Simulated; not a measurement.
# Timings for CHBClF: PBE, CCSD(T) and more

CHBClF (SMILES FC=BCl) has 5 atoms, and is taken here as neutral and with spin multiplicity 1. A run at the CCSD(T)/def2-TZVPP level (149 basis functions) finished in 19 s, on 2 threads of an Arm Neoverse V1. Every run below took under a minute.

Neighbour distances: B–Cl 1.67 Å, C–F 1.35 Å, B–C 1.40 Å, C–H 1.09 Å. Single points, computed with an electronic-structure code. Settings: def2-TZVPP (149 functions). Each run used 2 threads of an Arm Neoverse V1.

| Method | Energy (hartree) | Correlation energy (hartree) | HOMO–LUMO gap (eV) | Wall time | Notes |
| --- | --- | --- | --- | --- | --- |
| PBE-D4 | −623.26151 | – | – | 1.2 s |  |
| r²SCAN-D4 | −623.51596 | – | – | 2.7 s |  |
| B3LYP-D4 | −623.65396 | – | – | 1.8 s |  |
| PBE0-D4 | −623.30067 | – | 4.22 | 1.7 s |  |
| ωB97M-V | −623.55685 | – | – | 5.5 s |  |
| CCSD(T) | −622.83290 | −0.73584 | – | 19 s | 8 frozen orbitals |

On like hardware and at like settings, r²SCAN-D4 took about 2.3 times as long as PBE-D4, ωB97M-V about 4.6 times and CCSD(T) about 16 times.

The CCSD(T) run was launched with `dft run in.yaml --threads 2 --pin off --events-out ev --progress --plain --max-ram 4352MiB`.

Times are wall-clock times, each measured once on a shared host, where other jobs can slow it. The program was a development build of December 2026, and later builds may differ in speed. Unless noted, its times include a search for a lower state from other starts. Results belong to these settings; their convergence is not shown here.
